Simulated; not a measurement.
# What HF and r²SCAN cost for SiPH5S

SiPH5S (SMILES S.[SiH2]=P) has 8 atoms, and is taken here as neutral and with spin multiplicity 1. A run at the r²SCAN-D4/def2-SVP level (79 basis functions) finished in 1.1 s, on 1 thread of an Intel Xeon 6975P-C (Granite Rapids).

Neighbour distances: Si–P 2.09 Å, S–H 1.33 to 1.34 Å, P–H 1.39 Å, Si–H 1.46 Å. No bond of normal length joins SiPH3 and H2S, which come within 2.47 Å. Single points, computed with an electronic-structure code. Each run used 1 thread of an Intel Xeon 6975P-C (Granite Rapids).
- r²SCAN-D4 (def2-SVP, 79 functions; no search from other starts): 1.1 s; energy −1031.58775 hartree, HOMO–LUMO gap 2.76 eV
- HF (STO-3G, 32 functions): 0.12 s; energy −1018.47933 hartree

No cost ratio is given, since the runs differ in settings.

The r²SCAN-D4/def2-SVP run was launched with `dft run input.yaml --threads 1 --pin off --max-ram 2610MiB --events-out events.jsonl --progress --plain --runs-dir runs`.

Each time is the wall time of a single run on a shared host, where other jobs can slow it. The times of the program are those of a development build of December 2026. Unless noted, its times include a search for a lower state from other starts. The results hold for the settings shown, and need not be converged.
